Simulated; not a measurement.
# Timings for LaZrO3: PBE and r²SCAN

The system is a crystal of composition LaZrO3. A run at the r²SCAN level (10 atoms, 6×6×8 k mesh) took 82 s, on 1 thread of an Intel Xeon Platinum 8259CL (Cascade Lake). Every run below took under five minutes.

Cell: 10 atoms, space group P4/mbm, edges of 5.720, 5.720 and 4.300 Å, angles of 90°, 14.07 Å³ per atom. Single points with forces and stress, run with an electronic-structure code. Settings: a 6×6×8 k mesh; no spin polarisation. Each one ran with 1 thread of an Intel Xeon Platinum 8259CL (Cascade Lake).
- PBE (plane waves to 420 eV with PAW; also bands on a path, DOS, Bader charges, populations and fields on a grid): 4.1 min; no gap, pressure 0.0 GPa, largest force 0.000 eV/Å
- r²SCAN (plane waves to 500 eV with PAW): 82 s; no gap, pressure −2.3 GPa, largest force 0.061 eV/Å

No cost ratio is given, since the runs differ in settings.

The r²SCAN run was launched with `dft run input.yaml --threads 1 --pin off --max-ram 2560MiB --backend cpu --events-out ev --progress --plain --runs-dir out`.

Each time is the wall time of a single run on a host shared with other jobs, which makes it rough. The program was a development build of December 2026, and later builds may differ in speed. Results belong to these settings; their convergence is not shown here.
